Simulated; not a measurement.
Timings for Lu3Sn2F: PBE and r²SCAN

The system is a crystal of composition Lu3Sn2F. A run at the r²SCAN level (6 atoms, 12×12×4 k mesh) finished in 94 s, on 1 thread of an Arm Neoverse V2. Every run below took under five minutes.

Cell: 6 atoms, space group P-3m1, edges of 4.540, 4.540 and 8.341 Å, angles of 90°, 90° and 120°, 24.81 Å³ per atom. Single points with forces and stress, computed with an electronic-structure code. Settings: a 12×12×4 k mesh; no spin polarisation. Each one ran with 1 thread of an Arm Neoverse V2.

Method  Basis        Gap (eV)  Pressure (GPa)  Largest force (eV/Å)  Wall time  Notes
PBE     PAW, 420 eV  none      0.0             0.002                 3.4 min    also bands on a path, DOS, Bader charges, populations and fields on a grid
r²SCAN  PAW, 500 eV  none      −1.3            0.220                 94 s

No ratio is drawn from the two times, since the runs differ in settings.

The r²SCAN run was launched with:
    dft run input.yaml --threads 1 --pin off --max-ram 2560MiB --backend cpu --events-out ev --progress --plain --runs-dir out

Each time is the wall time of a single run on a host shared with other jobs, which makes it rough. The program was a development build of December 2026, and later builds may differ in speed. Results belong to these settings; their convergence is not shown here.
